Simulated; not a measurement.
# How long does r²SCAN take for CAlClO?

CAlClO (SMILES [O-][Al][C]Cl) has 4 atoms, and is taken here with a charge of −1 and with spin multiplicity 2. A run at the r²SCAN-D4/def2-SVPD level (94 basis functions) finished in 1.5 s, on 2 threads of an Intel Xeon 6975P-C (Granite Rapids). Every run below took under ten seconds.

Neighbour distances: C–Cl 1.81 Å, Al–O 1.59 Å, Al–C 1.95 Å. Single points, run with an electronic-structure code. Settings: unrestricted. Each one ran with 2 threads of an Intel Xeon 6975P-C (Granite Rapids).
- r²SCAN-D4 (def2-SVPD, 94 functions; no search from other starts): 1.5 s; energy −815.50580 hartree
- HF (STO-3G, 28 functions): 0.28 s; energy −804.53419 hartree

No ratio is drawn from the two times, since the runs differ in settings. The highest filled level lies above zero in at least one run, where the extra charge is then held only by the finite basis.

The r²SCAN-D4/def2-SVPD run was launched with `dft run input.yaml --threads 2 --pin off --max-ram 4350MiB --events-out events.jsonl --progress --plain --runs-dir runs`.

Times are wall-clock times, each measured once on a shared host, where other jobs can slow it. The times of the program are those of a development build of December 2026. Unless noted, its times include a search for a lower state from other starts. Results belong to these settings; their convergence is not shown here.
